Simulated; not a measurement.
# How long does PBE0 take for CH2OTe?

CH2OTe (SMILES O=C[TeH]) has 5 atoms, and is taken here as neutral and with spin multiplicity 3, which need not be its ground state. A run at the PBE0/def2-TZVPD level (154 basis functions) finished in 12 s, on 2 threads of an Intel Xeon at 2.7 GHz. Every run below took under a minute.

Neighbour distances: C–Te 2.16 Å, C–O 1.19 Å, Te–H 1.66 Å, C–H 1.11 Å. Single point, run with an electronic-structure code. Settings: def2-TZVPD (154 functions); unrestricted; core potential. PBE0 took 12 s on 2 threads of an Intel Xeon at 2.7 GHz. Result: energy −382.33660 hartree.

Another geometry was used too. Neighbour distances: C–Te 2.12 Å, C–O 1.19 Å, Te–H 1.64 Å, C–H 1.10 Å. Single point, computed with an electronic-structure code. Settings: def2-SVP (64 functions); unrestricted; no search from other starts; core potential. r²SCAN-D4 took 2.0 s on 2 threads of an Intel Xeon at 2.7 GHz. Result: energy −382.34687 hartree.

The PBE0/def2-TZVPD run was launched with `dft run input.yaml --threads 2 --pin off --max-ram 4350MiB --events-out events.jsonl --progress --plain --runs-dir runs`.

Times are wall-clock times, each measured once on a host shared with other jobs, which makes it rough. The program was a development build of December 2026, and later builds may differ in speed. Unless noted, its times include a search for a lower state from other starts. The results hold for the settings shown, and need not be converged.
